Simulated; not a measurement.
Timings for HfSiH3: PBE, CCSDT(Q) and more

HfSiH3 has 5 atoms, and is taken here as neutral and with spin multiplicity 6, which need not be its ground state. A run at the CCSDT(Q)/def2-SVP level (65 basis functions) needed 2.7 min, on 1 thread of an Intel Xeon at 2.8 GHz. Every run below took under five minutes.

Neighbour distances: Hf–Si 2.79 Å, Si–H 1.49 Å. Single points, run with an electronic-structure code. Settings: core potential.

Method            Basis                       Energy (hartree)  Correlation energy (hartree)  Dipole (D)  Wall time  Hardware                                            Notes
PBE               def2-SVP (65 functions)     −338.81439        –                             –           32 s       1 thread, Intel Xeon at 2.8 GHz                     unrestricted
r²SCAN            def2-SVP (65 functions)     −338.95583        –                             0.13        73 s       1 thread, Intel Xeon at 2.8 GHz                     unrestricted; also forces
HF                def2-SVP (65 functions)     −337.85245        –                             –           7.0 s      1 thread, Intel Xeon at 2.8 GHz                     unrestricted
B3LYP             def2-SVP (65 functions)     −338.98382        –                             –           26 s       1 thread, Intel Xeon at 2.8 GHz                     unrestricted
BHLYP             def2-SVP (65 functions)     −338.83576        –                             –           29 s       1 thread, Intel Xeon at 2.8 GHz                     unrestricted
r²SCANh           def2-SVP (65 functions)     −338.93734        –                             –           49 s       1 thread, Intel Xeon at 2.8 GHz                     unrestricted
B2PLYP            def2-SVP (65 functions)     −338.62586        –                             –           36 s       1 thread, Intel Xeon at 2.8 GHz                     9 frozen orbitals; unrestricted
RPA@PBE           def2-SVP (65 functions)     −338.14083        −0.31456                      –           49 s       1 thread, Intel Xeon at 2.8 GHz                     9 frozen orbitals; unrestricted
RPA@PBE           def2-TZVPP (140 functions)  −338.33816        −0.39848                      –           41 s       1 × NVIDIA H100 + 2 threads, AMD EPYC 7R13 (Zen 3)  9 frozen orbitals; unrestricted
SC-NEVPT2(11,11)  def2-SVP (65 functions)     −337.96843        –                             –           51 s       1 thread, Intel Xeon at 2.8 GHz                     frozen core; restricted open-shell
CCSD(T)           def2-SVP (65 functions)     −338.01385        −0.16140                      –           74 s       1 thread, Intel Xeon at 2.8 GHz                     9 frozen orbitals; unrestricted; also forces
CCSDT(Q)          def2-SVP (65 functions)     −338.01500        −0.16256                      –           2.7 min    1 thread, Intel Xeon at 2.8 GHz                     9 frozen orbitals; unrestricted

No ratio to PBE/def2-SVP is drawn for the higher levels, because of different hardware or settings or searches for a lower state. CCSDT(Q)/def2-SVP lies 1.15 millihartree below CCSD(T)/def2-SVP.

The CCSDT(Q)/def2-SVP run was launched with:
    dft run in.yaml --threads 1 --pin off --events-out ev --progress --plain --max-ram 2393MiB

Each time is the wall time of a single run on a shared host, where other jobs can slow it. Other jobs may have used the GPU too. The times of the program are those of a development build of December 2026. Unless noted, its times include a search for a lower state from other starts. The results hold for the settings shown, and need not be converged.
